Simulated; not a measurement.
# The cost of calculations on BSiHOF

BSiHOF (SMILES [O-]B(F)[SiH]) has 5 atoms, and is taken here with a charge of −1 and with spin multiplicity 1. A run at the r²SCAN-D4/def2-SVPD level (98 basis functions) took 1.1 s, on 1 thread of an Intel Xeon 6975P-C (Granite Rapids). Every run below took under ten seconds.

Neighbour distances: B–Si 1.97 Å, B–F 1.51 Å, B–O 1.26 Å, Si–H 1.52 Å. Single points, run with an electronic-structure code. Each one ran with 1 thread of an Intel Xeon 6975P-C (Granite Rapids).

| Method | Basis | Energy (hartree) | HOMO–LUMO gap (eV) | Wall time | Notes |
| --- | --- | --- | --- | --- | --- |
| r²SCAN-D4 | def2-SVPD (98 functions) | −489.72990 | 1.16 | 1.1 s | no search from other starts |
| HF | STO-3G (25 functions) | −482.25508 | – | 0.10 s |  |

No cost ratio is given, since the runs differ in settings.

The r²SCAN-D4/def2-SVPD run was launched with `dft run input.yaml --threads 1 --pin off --max-ram 2610MiB --events-out events.jsonl --progress --plain --runs-dir runs`.

Times are wall-clock times, each measured once on a shared host, where other jobs can slow it. The program was a development build of December 2026, and later builds may differ in speed. Unless noted, its times include a search for a lower state from other starts. The results hold for the settings shown, and need not be converged.
